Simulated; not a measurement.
# What HF and r²SCAN cost for CH6AlMgSi

CH6AlMgSi (SMILES C[SiH+][AlH2-][Mg]) has 10 atoms, and is taken here as neutral and with spin multiplicity 2. A run at the r²SCAN-D4/def2-SVP level (98 basis functions) needed 11 s, on 2 threads of an Intel Xeon at 2.5 GHz (Skylake/Cascade Lake). Every run below took under a minute.

Neighbour distances include: Al–Si 2.41 Å, Mg–Al 2.50 Å, Si–C 1.95 Å, Si–H 1.49 Å. Single points, run with an electronic-structure code. Settings: unrestricted. Each run used 2 threads of an Intel Xeon at 2.5 GHz (Skylake/Cascade Lake).

| Method | Basis | Energy (hartree) | Wall time | Notes |
| --- | --- | --- | --- | --- |
| r²SCAN-D4 | def2-SVP (98 functions) | −773.24909 | 11 s | no search from other starts |
| HF | STO-3G (38 functions) | −762.50204 | 2.7 s |  |

No cost ratio is given, since the runs differ in settings.

The r²SCAN-D4/def2-SVP run was launched with `dft run input.yaml --threads 2 --pin off --max-ram 4350MiB --events-out events.jsonl --progress --plain --runs-dir runs`.

Times are wall-clock times, each measured once on a host shared with other jobs, which makes it rough. The program was a development build of December 2026, and later builds may differ in speed. Unless noted, its times include a search for a lower state from other starts. The results hold for the settings shown, and need not be converged.
